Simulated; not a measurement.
# How long does B3LYP take for CH9BO2Si2?

CH9BO2Si2 (SMILES OCB[SiH2][SiH2]O) has 15 atoms, and is taken here as neutral and with spin multiplicity 1. A geometry optimisation at the B3LYP-D4/STO-3G level (47 basis functions) needed 1.9 min, on 1 thread of an Arm Neoverse V2.

Neighbour distances at the start include: Si–Si 2.24 Å, Si–O 1.71 Å, B–Si 2.03 Å, C–O 1.35 Å. Geometry optimisations, computed with an electronic-structure code. Hardware for each run: 1 thread of an Arm Neoverse V2.
- LDA (6-31G, 80 functions): 1.8 min; energy −793.51863 hartree, dipole 2.50 D
- B3LYP-D4 (STO-3G, 47 functions; no search from other starts): 1.9 min; energy −788.30086 hartree, dipole 4.68 D

No ratio is drawn from the two times, since the runs differ in settings.

The B3LYP-D4/STO-3G run was launched with `dft run input.yaml --threads 1 --pin off --max-ram 2048MiB --backend cpu --events-out ev --progress --plain --runs-dir out`.

Each time is the wall time of a single run on a shared host, where other jobs can slow it. The program was a development build of December 2026, and later builds may differ in speed. Unless noted, its times include a search for a lower state from other starts. Results belong to these settings; their convergence is not shown here.
